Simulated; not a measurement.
# C2H6O3: results and run times by method

C2H6O3 has 11 atoms, and is taken here as neutral and with spin multiplicity 1. A run at the CCSD(T)/def2-TZVPP level (239 basis functions) needed 43 s, on 4 threads of an AMD EPYC 9R45 (Zen 5). Every run below took under a minute.

Neighbour distances: C–O 1.21 to 1.33 Å, C–C 1.49 Å, O–H 0.96 to 0.99 Å, C–H 1.09 Å. No bond of normal length joins C2H4O2 and H2O, which come within 1.74 Å. The geometry need not be a minimum. Single points, run with an electronic-structure code. Each run used 4 threads of an AMD EPYC 9R45 (Zen 5).

| Method | Basis | Energy (hartree) | Correlation energy (hartree) | HOMO–LUMO gap (eV) | Wall time | Notes |
| --- | --- | --- | --- | --- | --- | --- |
| LDA | def2-TZVPP (239 functions) | −303.32045 | – | – | 0.45 s |  |
| PBE-D4 | def2-TZVPP (239 functions) | −305.33382 | – | – | 0.70 s |  |
| B97M-V | def2-TZVPP (239 functions) | −305.59720 | – | – | 2.1 s |  |
| r²SCAN-D4 | def2-TZVPP (239 functions) | −305.51187 | – | – | 1.1 s |  |
| HF | STO-3G (31 functions) | −299.78460 | – | – | 0.10 s |  |
| B3LYP-D4 | def2-TZVPP (239 functions) | −305.68359 | – | – | 0.85 s |  |
| PBE0-D4 | def2-TZVPP (239 functions) | −305.33677 | – | 8.43 | 0.85 s |  |
| ωB97M-V | def2-TZVPP (239 functions) | −305.55924 | – | – | 2.1 s |  |
| PBE-QIDH | def2-TZVPP (239 functions) | −305.28959 | – | – | 1.8 s | 5 frozen orbitals |
| MP2 | def2-QZVPP (465 functions) | −305.14663 | −1.14738 | – | 7.0 s | 5 frozen orbitals |
| RPA@PBE | def2-TZVPP (239 functions) | −305.58499 | −1.66014 | – | 1.8 s | 5 frozen orbitals |
| CCSD(T) | def2-TZVPP (239 functions) | −305.11388 | −1.12870 | – | 43 s | 5 frozen orbitals |

At the same numerical settings on the same kind of machine, PBE-QIDH/def2-TZVPP took about 0.86 times as long as B97M-V/def2-TZVPP, RPA@PBE/def2-TZVPP about 0.83 times and CCSD(T)/def2-TZVPP about 20 times. A ratio under one can come from fewer iterations or a quieter host. No ratio to B97M-V/def2-TZVPP is drawn for B3LYP-D4/def2-TZVPP, PBE0-D4/def2-TZVPP or MP2/def2-QZVPP, because of different settings or a very short run.

The CCSD(T)/def2-TZVPP run was launched with `dft run in.yaml --threads 4 --pin off --events-out ev --progress --plain --max-ram 9574MiB`.

Each time is the wall time of a single run on a shared host, where other jobs can slow it. The program was a development build of December 2026, and later builds may differ in speed. Unless noted, its times include a search for a lower state from other starts. Results belong to these settings; their convergence is not shown here.
